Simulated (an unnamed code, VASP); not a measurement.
CsLaS2: PBEsol and r²SCAN

The system is a crystal of composition CsLaS2. A relaxation of cell and atoms at the r²SCAN+rVV10 level (8 atoms, 4×4×4 k mesh) needed 2.6 h in VASP, with 1 MPI rank on an Intel Xeon (Emerald Rapids).

Starting cell: 8 atoms, space group I-42d, edges of 7.446 Å, angles of 116°, 116° and 97.1°, 38.39 Å³ per atom. Relaxation of cell and atoms, computed with VASP 6.6.1. Settings: plane waves to 550 eV with PAW (Cs_sv, La, S); a 4×4×4 k mesh; no spin polarisation. r²SCAN+rVV10 took 2.6 h with 1 MPI rank on an Intel Xeon (Emerald Rapids). Result: relaxed volume 38.28 Å³/atom, gap 3.14 eV.

The time of r²SCAN+rVV10 includes a first relaxation with PBE, which took 22 min.

Starting cell: 8 atoms, space group P1, edges of 7.315, 7.378 and 7.494 Å, angles of 116.5°, 116.2° and 96.3°, 37.54 Å³ per atom. Relaxation of cell and atoms, computed with the unnamed code. Settings: plane waves to 420 eV with PAW; a 4×4×4 k mesh; no spin polarisation; PBEsol. Result: relaxed volume 35.73 Å³/atom, gap 2.52 eV.

Each step of the r²SCAN+rVV10 run was launched with:
    mpirun -np 1 vasp_std > vasp.out

Each time is the wall time of a single run on a shared host, where other jobs can slow it. Gaps are read on the k mesh, which can miss the band edges. Results belong to these settings; their convergence is not shown here.
